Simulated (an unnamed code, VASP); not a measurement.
HfGe2: PBE and r²SCAN

The system is a crystal of composition HfGe2. A relaxation of cell and atoms at the r²SCAN level (6 atoms, 7×7×7 k mesh) took 3.1 min in the unnamed code, on 2 threads of an Intel Xeon 6975P-C (Granite Rapids), building on an earlier run.

Starting cell: 6 atoms, space group I4_1/amd, edges of 4.035, 4.035 and 7.300 Å, angles of 74°, 74° and 90°, 18.24 Å³ per atom. Relaxation of cell and atoms, run with the unnamed code. Further output: DOS, Bader charges, populations and fields on a grid. Settings: plane waves to 500 eV with PAW; a 7×7×7 k mesh; no spin polarisation; started from an earlier run. r²SCAN took 3.1 min on 2 threads of an Intel Xeon 6975P-C (Granite Rapids). Result: relaxed volume 19.17 Å³/atom, no gap.

Starting cell: 6 atoms, space group I4_1/amd, edges of 7.434 Å, angles of 148.8°, 148.8° and 44.7°, 18.33 Å³ per atom. Relaxation of cell and atoms, computed with VASP 6.6.1. Settings: plane waves to 520 eV with PAW (Ge_d, Hf_pv); a 6×6×6 k mesh; no spin polarisation; PBE. Result: relaxed volume 19.54 Å³/atom, no gap.

The r²SCAN run was launched with:
    dft run input.yaml --threads 2 --pin off --max-ram 3584MiB --backend cpu --events-out ev --progress --plain --runs-dir out

Each time is the wall time of a single run on a shared host, where other jobs can slow it. The unnamed code was a development build of December 2026, and later builds may differ in speed. Results belong to these settings; their convergence is not shown here.
